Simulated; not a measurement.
Timings for OsZn3: PBE and r²SCAN

The system is a crystal of composition OsZn3. A relaxation of cell and atoms at the r²SCAN level (8 atoms, 4×4×4 k mesh) finished in 26 s, on 1 thread of a virtual AMD Turin (Zen 5). Every run below took under five minutes.

Starting cell: 8 atoms, space group Pm-3n, edges of 4.868 Å, angles of 90°, 14.42 Å³ per atom. Relaxations of cell and atoms, run with an electronic-structure code. Settings: no spin polarisation.

Method  Basis        k mesh  Relaxed volume (Å³/atom)  Gap (eV)  Wall time  Hardware
PBE     PAW, 420 eV  8×8×8   14.53                     none      60 s       1 thread, Arm Neoverse V2
r²SCAN  PAW, 500 eV  4×4×4   14.01                     none      26 s       1 thread, virtual AMD Turin (Zen 5)

No cost ratio is given, since the runs differ in hardware and settings.

The r²SCAN run was launched with:
    dft run input.yaml --threads 1 --pin off --max-ram 3072MiB --backend cpu --events-out ev --progress --plain --runs-dir out

Times are wall-clock times, each measured once on a shared host, where other jobs can slow it. The times of the program are those of a development build of December 2026. The results hold for the settings shown, and need not be converged.
